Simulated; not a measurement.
# Timings for CH3AlSSi: PBE and PBE0

CH3AlSSi has 7 atoms, and is taken here as neutral and with spin multiplicity 1. A geometry optimisation at the PBE0-D4/def2-TZVP level (160 basis functions) needed 3.6 min, on 2 threads of an Arm Neoverse V2.

Neighbour distances at the start include: Al–S 2.55 Å, Al–Si 2.57 Å, Si–C 1.71 Å, Al–C 2.15 Å. Geometry optimisation, computed with an electronic-structure code. Settings: def2-TZVP (160 functions). PBE0-D4 took 3.6 min on 2 threads of an Arm Neoverse V2. Result: energy −969.55221 hartree, dipole 2.05 D.

Neighbour distances at the start include: Al–S 2.18 Å, Al–Si 2.26 Å, Si–C 1.76 Å, Al–C 1.88 Å. Geometry optimisation, computed with an electronic-structure code. Settings: def2-SVP (83 functions). PBE-D4 took 36 s on 2 threads of an Arm Neoverse V2. Result: energy −969.10291 hartree, dipole 4.30 D.

The PBE0-D4/def2-TZVP run was launched with `dft run in.yaml --threads 2 --pin off --events-out ev --progress --plain --max-ram 4352MiB`.

Each time is the wall time of a single run on a shared host, where other jobs can slow it. The program was a development build of December 2026, and later builds may differ in speed. Unless noted, its times include a search for a lower state from other starts. Results belong to these settings; their convergence is not shown here.
